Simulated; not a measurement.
# What SVWN5 and r²SCAN0 cost for TiH2Se2F2

TiH2Se2F2 has 7 atoms, and is taken here with a charge of −1 and with spin multiplicity 2. A run at the r²SCAN0-D3(BJ)-ATM/def2-SVP level (133 basis functions) finished in 31 s, on 4 threads of an Arm Neoverse V2.

Neighbour distances: Ti–Se 2.41 Å, Ti–F 1.74 Å, Se–H 1.47 Å. Single point with forces, run with an electronic-structure code. Settings: def2-SVP (133 functions); restricted open-shell. r²SCAN0-D3(BJ)-ATM took 31 s on 4 threads of an Arm Neoverse V2. Result: energy −5852.70718 hartree.

Another geometry was used too. Neighbour distances: Ti–Se 2.48 to 2.59 Å, Ti–F 1.37 to 2.21 Å, Se–H 1.31 to 1.36 Å. The geometry need not be a minimum. Single point with forces, run with an electronic-structure code. Settings: def2-TZVPP (250 functions); unrestricted. SVWN5 took 10 s on 4 threads of an Arm Neoverse V2. Result: energy −5843.53696 hartree.

The r²SCAN0-D3(BJ)-ATM/def2-SVP run was launched with `dft run in.yaml --threads 4 --pin off --events-out ev --progress --plain --max-ram 11315MiB`.

Times are wall-clock times, each measured once on a shared host, where other jobs can slow it. The program was a development build of December 2026, and later builds may differ in speed. Unless noted, its times include a search for a lower state from other starts. The results hold for the settings shown, and need not be converged.
